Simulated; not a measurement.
# What PBE and HSE06 cost for WSi2

The system is a crystal of composition WSi2. A relaxation of cell and atoms at the HSE06 level (3 atoms, 8×8×8 k mesh) finished in 2.8 min, on one NVIDIA H100 GPU and 2 threads of an AMD EPYC 7R13 (Zen 3). Every run below took under five minutes.

Starting cell: 3 atoms, space group I4/mmm, edges of 4.527 Å, angles of 138.4°, 138.4° and 60.3°, 13.48 Å³ per atom. Relaxations of cell and atoms, run with an electronic-structure code. Settings: no spin polarisation.

| Method | Basis | k mesh | Relaxed volume (Å³/atom) | Gap (eV) | Wall time | Hardware | Notes |
| --- | --- | --- | --- | --- | --- | --- | --- |
| LDA | PAW, 420 eV | 12×12×12 | 13.14 | none | 14 s | 2 threads, Arm Neoverse V2 |  |
| PBE | PAW, 420 eV | 12×12×12 | 13.67 | none | 14 s | 2 threads, Arm Neoverse V2 |  |
| r²SCAN | PAW, 500 eV | 12×12×12 | 13.41 | none | 33 s | 2 threads, Arm Neoverse V2 |  |
| HSE06 | PAW, 420 eV | 8×8×8 | 13.36 | none | 2.8 min | 1 × NVIDIA H100 + 2 threads, AMD EPYC 7R13 (Zen 3) |  |
| PBE0 | PAW, 420 eV | 8×8×8 | 13.34 | none | 3.8 min | 1 × NVIDIA H100 + 2 threads, AMD EPYC 7R13 (Zen 3) | also fields on a grid |

No ratio to PBE is drawn for r²SCAN, HSE06 or PBE0, since the runs differ in hardware or settings.

The r²SCAN run was launched with `dft run input.yaml --threads 2 --pin off --max-ram 5632MiB --backend cpu --events-out ev --progress --plain --runs-dir out`.

Times are wall-clock times, each measured once on a host shared with other jobs, which makes it rough. Other jobs may have used the GPU too. The program was a development build of December 2026, and later builds may differ in speed. Results belong to these settings; their convergence is not shown here.
